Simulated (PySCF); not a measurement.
# What PBE and B3LYP cost for C3H6ClFSi

C3H6ClFSi (SMILES F[SiH]1CCC1Cl) has 12 atoms, and is taken here as neutral and with spin multiplicity 1. An NMR calculation at the B3LYP/pcSseg-1 level (146 basis functions) needed 14 s in PySCF, on 1 thread of an Arm Neoverse V1.

Neighbour distances include: Si–F 1.62 Å, C–Cl 1.78 Å, Si–C 1.88 to 1.89 Å, C–C 1.55 Å. NMR calculations, computed with PySCF 2.14.0 (with in-house routines). Settings: pcSseg-1 (146 functions); density fitting. Each run used 1 thread of an Arm Neoverse V1.
- B97-D: 19 s; mean C shielding 147.1 ppm, mean H shielding 28.91 ppm, HOMO–LUMO gap 5.90 eV
- PBE: 19 s; mean C shielding 148.1 ppm, mean H shielding 28.65 ppm, HOMO–LUMO gap 5.75 eV
- B3LYP: 14 s; mean C shielding 147.7 ppm, mean H shielding 28.94 ppm, HOMO–LUMO gap 7.64 eV
- PBE0: 12 s; mean C shielding 154.5 ppm, mean H shielding 28.78 ppm, HOMO–LUMO gap 8.08 eV
- ωB97X-D: 17 s; mean C shielding 155.2 ppm, mean H shielding 28.96 ppm, HOMO–LUMO gap 11.80 eV

On like hardware and at like settings, B3LYP took about 0.73 times as long as PBE. A ratio under one can come from fewer iterations or a quieter host. No ratio to PBE is drawn for PBE0 or ωB97X-D, because of possibly different loads on the hosts.

Times are wall-clock times, each measured once on a shared host, where other jobs can slow it. The results hold for the settings shown, and need not be converged.
